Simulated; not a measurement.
# C20F4 at 3 levels of theory: results, times and hardware

The system is a slab of composition C20F4. A run at the HSE06 level (24 atoms, 4×8×1 k mesh) finished in 2.0 min, on 4 threads of an Arm Neoverse V2. Every run below took under five minutes.

Cell: 24 atoms, edges of 5.051, 2.526 and 24.380 Å, angles of 90°. Single points with fields on a grid, computed with an electronic-structure code. Settings: plane waves to 420 eV with PAW (an earlier set); no spin polarisation. Each run used 4 threads of an Arm Neoverse V2.

| Method | k mesh | Gap (eV) | Largest force (eV/Å) | Wall time | Notes |
| --- | --- | --- | --- | --- | --- |
| PBE | 8×16×1 | 4.49 | 0.010 | 39 s | also forces |
| HSE06 | 4×8×1 | 5.83 | – | 2.0 min |  |

No ratio is drawn from the two times, since the runs differ in settings.

Another structure of this composition, at the start: 24 atoms, edges of 5.032, 2.516 and 24.349 Å, angles of 90°. Relaxation of the atoms, run with an electronic-structure code. Settings: plane waves to 500 eV with PAW (an earlier set); a 5×9×1 k mesh; no spin polarisation. r²SCAN+rVV10 took 2.1 min on 4 threads of an Intel Xeon 6975P-C (Granite Rapids). Result: gap 4.82 eV.

The HSE06 run was launched with `dft run input.yaml --threads 4 --pin off --max-ram 12288MiB --backend cpu --events-out ev --progress --plain --runs-dir out`.

Times are wall-clock times, each measured once on a host shared with other jobs, which makes it rough. The times of the program are those of a development build of December 2026. Gaps lie between the cell's highest filled and lowest empty level on the k mesh. The results hold for the settings shown, and need not be converged.
